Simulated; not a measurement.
# Timings for K3N2H: PBE and r²SCAN

The system is a periodic cell of composition K3N2H. A run at the r²SCAN level (12 atoms, 10×10×2 k mesh) finished in 12 min, on 1 thread of an AMD EPYC 9R45 (Zen 5).

Cell: 12 atoms, edges of 4.135, 4.136 and 23.936 Å, angles of 89.8°, 89.9° and 60°, 29.56 Å³ per atom. Single points with forces and stress, computed with an electronic-structure code. Settings: no spin polarisation. Each one ran with 1 thread of an AMD EPYC 9R45 (Zen 5).
- PBE (plane waves to 420 eV with PAW; 6×6×1 mesh): 13 s; no gap, pressure 0.0 GPa, largest force 0.019 eV/Å
- r²SCAN (plane waves to 500 eV with PAW; 10×10×2 mesh; also bands on a path, DOS, populations and fields on a grid): 12 min; gap 0.04 eV, pressure −0.6 GPa, largest force 0.729 eV/Å

No ratio is drawn from the two times, since the runs differ in settings.

The r²SCAN run was launched with `dft run input.yaml --threads 1 --pin off --max-ram 2560MiB --backend cpu --events-out ev --progress --plain --runs-dir out`.

Each time is the wall time of a single run on a host shared with other jobs, which makes it rough. The program was a development build of December 2026, and later builds may differ in speed. Gaps are read on the k mesh, which can miss the band edges. The results hold for the settings shown, and need not be converged.
